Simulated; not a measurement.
# The cost of calculations on C2HOSe

C2HOSe (SMILES O=C=[C][SeH]) has 5 atoms, and is taken here as neutral and with spin multiplicity 2. A run at the CCSD(T)/def2-SVP level (79 basis functions) needed 28 s, on 1 thread of an Arm Neoverse V1.

Neighbour distances: C–Se 1.82 Å, C–O 1.19 Å, C–C 1.31 Å, Se–H 1.50 Å. Single points, computed with an electronic-structure code. Settings: unrestricted. Each run used 1 thread of an Arm Neoverse V1.
- PBE0 (def2-TZVPD, 180 functions; also forces): 22 s; energy −2553.10518 hartree, dipole 2.97 D
- MP2 (def2-TZVPP, 155 functions; 12 frozen orbitals): 23 s; energy −2551.77211 hartree, correlation energy −0.77912 hartree
- CCSD(T) (def2-SVP, 79 functions; 12 frozen orbitals): 28 s; energy −2551.20255 hartree, correlation energy −0.69040 hartree

No ratio to PBE0/def2-TZVPD is drawn for MP2/def2-TZVPP or CCSD(T)/def2-SVP, since the runs differ in settings.

Another geometry was used too. Neighbour distances: C–Se 1.79 Å, C–O 1.17 Å, C–C 1.28 Å, Se–H 1.47 Å. Single point, run with an electronic-structure code. Settings: def2-SVP (79 functions); unrestricted; no search from other starts. r²SCAN-D4 took 4.5 s on 1 thread of an Arm Neoverse V1. Result: energy −2553.00882 hartree.

The CCSD(T)/def2-SVP run was launched with `dft run input.yaml --threads 1 --pin off --max-ram 2610MiB --events-out events.jsonl --progress --plain --runs-dir runs`.

Times are wall-clock times, each measured once on a host shared with other jobs, which makes it rough. The times of the program are those of a development build of December 2026. Unless noted, its times include a search for a lower state from other starts. Results belong to these settings; their convergence is not shown here.
